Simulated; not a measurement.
# What r²SCAN and CCSD(T) cost for NaNHSF

NaNHSF (SMILES N=[S+][Na-][F]) has 5 atoms, and is taken here as neutral and with spin multiplicity 1. A run at the CCSD(T)/def2-TZVPP level (150 basis functions) needed 70 s, on 1 thread of an Arm Neoverse V1.

Neighbour distances: Na–S 2.88 Å, N–S 1.54 Å, Na–F 1.76 Å, N–H 1.02 Å. Single points, computed with an electronic-structure code. Hardware for each run: 1 thread of an Arm Neoverse V1.

| Method | Basis | Energy (hartree) | Wall time | Notes |
| --- | --- | --- | --- | --- |
| r²SCAN-D4 | def2-SVP (66 functions) | −715.19462 | 4.5 s | no search from other starts |
| HF | STO-3G (29 functions) | −705.23046 | 0.68 s |  |

No cost ratio is given, since the runs differ in settings.

Another geometry was used too. Neighbour distances: Na–S 2.70 Å, N–S 1.57 Å, Na–F 1.99 Å, N–H 1.03 Å. Single point, run with an electronic-structure code. Settings: def2-TZVPP (150 functions). CCSD(T) (8 frozen orbitals) took 70 s on 1 thread of an Arm Neoverse V1. Result: energy −714.77338 hartree, correlation energy −0.87707 hartree.

The CCSD(T)/def2-TZVPP run was launched with `dft run input.yaml --threads 1 --pin off --max-ram 2610MiB --events-out events.jsonl --progress --plain --runs-dir runs`.

Times are wall-clock times, each measured once on a host shared with other jobs, which makes it rough. The program was a development build of December 2026, and later builds may differ in speed. Unless noted, its times include a search for a lower state from other starts. Results belong to these settings; their convergence is not shown here.
